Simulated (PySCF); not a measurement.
# What KT2 and PBE0 cost for C4H3F3O3

C4H3F3O3 (SMILES O=C1OCC(C(F)(F)F)O1) has 13 atoms, and is taken here as neutral and with spin multiplicity 1. An NMR calculation at the PBE0/pcSseg-0 level (96 basis functions) finished in 10 s in PySCF, on 1 thread of an Intel Xeon Platinum 8488C (Sapphire Rapids). Every run below took under a minute.

Neighbour distances: C–F 1.33 to 1.34 Å, C–O 1.18 to 1.41 Å, C–C 1.54 to 1.55 Å, C–H 1.09 to 1.10 Å. NMR calculations, run with PySCF 2.14.0 (with in-house routines). Settings: density fitting. Each run used 1 thread of an Intel Xeon Platinum 8488C (Sapphire Rapids).

| Method | Basis | Mean C shielding (ppm) | Mean H shielding (ppm) | HOMO–LUMO gap (eV) | Wall time | Notes |
| --- | --- | --- | --- | --- | --- | --- |
| KT2 | pcSseg-1 (185 functions) | 79.2 | 26.94 | 7.07 | 51 s |  |
| PBE0 | pcSseg-0 (96 functions) | 79.7 | 28.09 | 9.70 | 10 s | also field gradients |

No ratio is drawn from the two times, since the runs differ in settings.

Times are wall-clock times, each measured once on a shared host, where other jobs can slow it. Results belong to these settings; their convergence is not shown here.
